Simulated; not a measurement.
# What PBEsol and r²SCAN cost for SbO2F

The system is a crystal of composition SbO2F. A relaxation of cell and atoms at the r²SCAN+rVV10 level (8 atoms, 6×6×4 k mesh) needed 9.4 s, on 4 threads of an AMD EPYC 9R45 (Zen 5). Every run below took under five minutes.

Starting cell: 8 atoms, space group P4/nmm, edges of 3.467, 3.467 and 6.567 Å, angles of 90°, 9.87 Å³ per atom. Relaxation of cell and atoms, run with an electronic-structure code. Settings: plane waves to 500 eV with PAW; a 6×6×4 k mesh; no spin polarisation. r²SCAN+rVV10 took 9.4 s on 4 threads of an AMD EPYC 9R45 (Zen 5). Result: relaxed volume 9.73 Å³/atom, no gap.

Starting cell: 8 atoms, space group P1, edges of 3.516, 3.457 and 6.644 Å, angles of 88.8°, 91.2° and 91.1°, 10.09 Å³ per atom. Relaxation of cell and atoms, run with an electronic-structure code. Further output: fields on a grid. Settings: plane waves to 420 eV with PAW; a 6×6×4 k mesh; no spin polarisation. PBEsol took 2.7 min on 4 threads of an AMD EPYC 9R45 (Zen 5). Result: relaxed volume 14.08 Å³/atom, gap 0.50 eV.

The r²SCAN+rVV10 run was launched with `dft run input.yaml --threads 4 --pin off --max-ram 4608MiB --backend cpu --events-out ev --progress --plain --runs-dir out`.

Times are wall-clock times, each measured once on a host shared with other jobs, which makes it rough. The program was a development build of December 2026, and later builds may differ in speed. Gaps are read on the k mesh, which can miss the band edges. The results hold for the settings shown, and need not be converged.
